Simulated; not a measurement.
How long does HSE06 take for MgAl15O23?

The system is a supercell of composition MgAl15O23 with a charge of +1 per cell. A run at the HSE06 level (39 atoms, 1×1×1 shifted k mesh) finished in 10 s, on one NVIDIA H100 GPU and 2 threads of an AMD EPYC 7R13 (Zen 3), building on an earlier run. Every run below took under a minute.

Cell: 39 atoms, edges of 5.181, 10.361 and 10.361 Å, angles of 55.3°, 8.98 Å³ per atom. Single points with forces, run with an electronic-structure code. Settings: a 1×1×1 shifted k mesh; no spin polarisation. Each run used one NVIDIA H100 GPU and 2 threads of an AMD EPYC 7R13 (Zen 3).

Method  Basis                         Gap (eV)  Largest force (eV/Å)  Wall time  Notes
LDA     PAW (an earlier set), 420 eV  3.79      0.231                 3.1 s
PBE     PAW (an earlier set), 550 eV  3.89      0.007                 15 s
r²SCAN  PAW (an earlier set), 500 eV  4.37      0.207                 2.9 s
HSE06   PAW (an earlier set), 420 eV  5.47      0.336                 10 s       started from an earlier run; also populations and analysis of states

No ratio to PBE is drawn for r²SCAN or HSE06, since the runs differ in settings. The gap is 1.68 eV wider with HSE06 than with LDA.

Each time is the wall time of a single run on a host shared with other jobs, which makes it rough. Other jobs may have used the GPU too. The program was a development build of December 2026, and later builds may differ in speed. Gaps lie between the cell's highest filled and lowest empty level on the k mesh. The 1×1×1 mesh is coarse, and a denser one would cost more. The results hold for the settings shown, and need not be converged.
